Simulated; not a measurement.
# Timings for GaNH6S: PBE and r²SCAN

GaNH6S has 9 atoms, and is taken here as neutral and with spin multiplicity 1. A geometry optimisation at the r²SCAN-D4/def2-SVP level (94 basis functions) finished in 34 s, on 2 threads of an Intel Xeon 6975P-C (Granite Rapids).

Neighbour distances at the start: Ga–N 1.89 Å, Ga–H 1.55 Å, S–H 1.35 to 1.39 Å, N–H 1.02 Å. No bond of normal length joins GaNH4 and H2S, which come within 2.26 Å. Geometry optimisation, run with an electronic-structure code. Settings: def2-SVP (94 functions). r²SCAN-D4 took 34 s on 2 threads of an Intel Xeon 6975P-C (Granite Rapids). Result: energy −2380.97740 hartree, dipole 5.59 D.

Neighbour distances at the start: Ga–N 1.90 Å, Ga–H 1.57 Å, S–H 1.36 to 1.39 Å, N–H 1.02 Å. No bond of normal length joins GaNH4 and H2S, which come within 2.26 Å. Geometry optimisation, computed with an electronic-structure code. Settings: def2-SVP (94 functions). PBE took 23 s on 2 threads of an Intel Xeon Platinum 8488C (Sapphire Rapids). Result: energy −2380.49525 hartree, dipole 5.31 D.

The r²SCAN-D4 run was launched with `dft run input.yaml --threads 2 --pin off --max-ram 3072MiB --backend cpu --events-out ev --progress --plain --runs-dir out`.

Each time is the wall time of a single run on a shared host, where other jobs can slow it. The times of the program are those of a development build of December 2026. Unless noted, its times include a search for a lower state from other starts. The results hold for the settings shown, and need not be converged.
